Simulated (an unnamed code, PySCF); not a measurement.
# What PBE and CCSD(T) cost for C4H14BN

C4H14BN has 20 atoms, and is taken here as neutral and with spin multiplicity 1. A run at the CCSD(T)/def2-SVP level (154 basis functions) finished in 42 s in the unnamed code, on 4 threads of an Arm Neoverse V1, building on an earlier run.

Neighbour distances include: C–N 1.52 Å, B–N 1.64 Å, C–C 1.53 to 1.54 Å, N–H 1.03 Å. Single points, run with the unnamed code. Settings: no search from other starts. Each run used 4 threads of an Arm Neoverse V1.

| Method | Basis | Energy (hartree) | Correlation energy (hartree) | HOMO–LUMO gap (eV) | Dipole (D) | Wall time | Notes |
| --- | --- | --- | --- | --- | --- | --- | --- |
| BLYP-D4 | def2-TZVP (270 functions) | −240.43080 | – | 5.50 | – | 3.9 s | started from an earlier run |
| PBE-D4 | def2-TZVP (270 functions) | −240.21194 | – | 5.56 | 5.42 | 4.1 s | started from an earlier run; also forces |
| r²SCAN-D4 | def2-TZVP (270 functions) | −240.39757 | – | 6.46 | – | 7.0 s | started from an earlier run |
| HF | STO-3G (44 functions) | −235.91004 | – | 21.81 | – | 0.20 s |  |
| HSE06-D4 | def2-TZVP (270 functions) | −240.24077 | – | 6.93 | – | 5.0 s | started from an earlier run |
| PBE0-D4 | def2-TZVP (270 functions) | −240.25755 | – | 7.71 | – | 6.0 s | started from an earlier run |
| ωB97X-V | def2-TZVP (270 functions) | −240.48576 | – | 12.05 | – | 13 s | started from an earlier run |
| MP2 | def2-TZVP (270 functions) | −239.86867 | −1.03395 | – | – | 5.5 s | 6 frozen orbitals; started from an earlier run |
| CCSD(T) | def2-SVP (154 functions) | −239.57413 | −0.99329 | – | – | 42 s | 6 frozen orbitals; started from an earlier run |

No ratio to PBE-D4/def2-TZVP is drawn for the higher levels, since the runs differ in settings.

Another geometry was used too. Neighbour distances include: C–N 1.50 Å, B–N 1.63 Å, C–C 1.52 to 1.53 Å, N–H 1.02 Å. NMR calculations, run with PySCF 2.14.0 (with in-house routines). Settings: pcSseg-1 (172 functions); density fitting. Each one ran with 1 thread of an AMD EPYC.

| Method | Mean C shielding (ppm) | Mean H shielding (ppm) | HOMO–LUMO gap (eV) | Notes |
| --- | --- | --- | --- | --- |
| KT2 | 147.6 | 29.54 | 5.72 |  |
| PBE0 | 149.4 | 29.71 | 7.97 | also field gradients and fields on a grid |

The CCSD(T)/def2-SVP run was launched with `dft run in.yaml --threads 4 --pin off --events-out ev --progress --plain --max-ram 4787MiB`.

Each time is the wall time of a single run on a host shared with other jobs, which makes it rough. The times of the unnamed code are those of a development build of December 2026. Results belong to these settings; their convergence is not shown here.
